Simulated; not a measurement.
# Timings for Si4NH9: r²SCAN and PBE0

Si4NH9 (SMILES [SiH3]N1[SiH2][SiH2][SiH2]1) has 14 atoms, and is taken here as neutral and with spin multiplicity 3, which need not be its ground state. A run at the PBE0/def2-SVPD level (188 basis functions) took 81 s, on 2 threads of an Arm Neoverse V2. Every run below took under five minutes.

Neighbour distances: Si–Si 2.36 Å, Si–N 1.75 to 1.77 Å, Si–H 1.49 Å. Single point, run with an electronic-structure code. Settings: def2-SVPD (188 functions); unrestricted. PBE0 took 81 s on 2 threads of an Arm Neoverse V2. Result: energy −1217.04217 hartree.

Another geometry was used too. Neighbour distances: Si–Si 2.33 Å, Si–N 1.73 to 1.77 Å, Si–H 1.46 to 1.47 Å. Single point, computed with an electronic-structure code. Settings: def2-SVP (131 functions); unrestricted; no search from other starts. r²SCAN-D4 took 9.0 s on 2 threads of an Arm Neoverse V2. Result: energy −1217.45346 hartree.

The PBE0/def2-SVPD run was launched with `dft run input.yaml --threads 2 --pin off --max-ram 4350MiB --events-out events.jsonl --progress --plain --runs-dir runs`.

Each time is the wall time of a single run on a host shared with other jobs, which makes it rough. The times of the program are those of a development build of December 2026. Unless noted, its times include a search for a lower state from other starts. The results hold for the settings shown, and need not be converged.
